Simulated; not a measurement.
# The cost of calculations on C2H9CuN2Si2

C2H9CuN2Si2 has 16 atoms, and is taken here as neutral and with spin multiplicity 3, which need not be its ground state. A run at the MP2/def2-TZVP level (297 basis functions) finished in 31 s, on 4 threads of an Arm Neoverse V2, building on an earlier run. Every run below took under five minutes.

Neighbour distances include: Cu–N 1.78 to 1.81 Å, Si–N 1.75 Å, C–N 1.24 Å, C–C 1.49 Å. Single points, computed with an electronic-structure code. Settings: def2-TZVP (297 functions); unrestricted; no search from other starts; started from an earlier run. Each run used 4 threads of an Arm Neoverse V2.
- PBE-D4: 9.5 s; energy −2409.92300 hartree
- r²SCAN-D4: 24 s; energy −2410.52761 hartree
- PBE0-D4: 82 s; energy −2409.97246 hartree
- B2PLYP (23 frozen orbitals): 47 s; energy −2409.94981 hartree
- MP2 (23 frozen orbitals): 31 s; energy −2408.05640 hartree, correlation energy −1.28765 hartree

No ratio to PBE-D4 is drawn for the higher levels, because of a start from an earlier run.

The MP2 run was launched with `dft run in.yaml --threads 4 --pin off --events-out ev --progress --plain --max-ram 4787MiB`.

Each time is the wall time of a single run on a shared host, where other jobs can slow it. The program was a development build of December 2026, and later builds may differ in speed. Results belong to these settings; their convergence is not shown here.
